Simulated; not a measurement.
Timings for Si30O: PBE, HSE06 and more

The system is a supercell of composition Si30O with a charge of +1 per cell. A run at the HSE06 level (31 atoms, 1×1×1 shifted k mesh) took 35 s, on 8 threads of an Intel Xeon Platinum 8488C (Sapphire Rapids), building on an earlier run. Every run below took under a minute.

Cell: 31 atoms, edges of 9.474 Å, angles of 109.5°, 21.12 Å³ per atom. Single points with forces, computed with an electronic-structure code. Settings: a 1×1×1 shifted k mesh; spin-polarised; total moment held. Hardware for each run: 8 threads of an Intel Xeon Platinum 8488C (Sapphire Rapids).

Method  Basis                         Gap (eV)  Largest force (eV/Å)  Net moment (μB)  Wall time  Notes
PBE     PAW (an earlier set), 550 eV  0.49      0.015                 1.00             5.2 s
r²SCAN  PAW (an earlier set), 500 eV  0.75      0.270                 1.00             8.7 s
HSE06   PAW (an earlier set), 420 eV  1.10      0.335                 1.00             35 s       started from an earlier run; also populations, field gradients and analysis of states

No ratio to PBE is drawn for r²SCAN or HSE06, since the runs differ in settings. At one k point in this cell, the results of HSE06 may be off.

The HSE06 run was launched with:
    dft run input.yaml --threads 8 --pin off --max-ram 18841MiB --backend cpu --events-out ev --progress --plain --runs-dir out

Times are wall-clock times, each measured once on a shared host, where other jobs can slow it. The program was a development build of December 2026, and later builds may differ in speed. With spin, its times can include a search for a lower state. Gaps lie between the cell's highest filled and lowest empty level on the k mesh. The 1×1×1 mesh is coarse, and a denser one would cost more. Results belong to these settings; their convergence is not shown here.
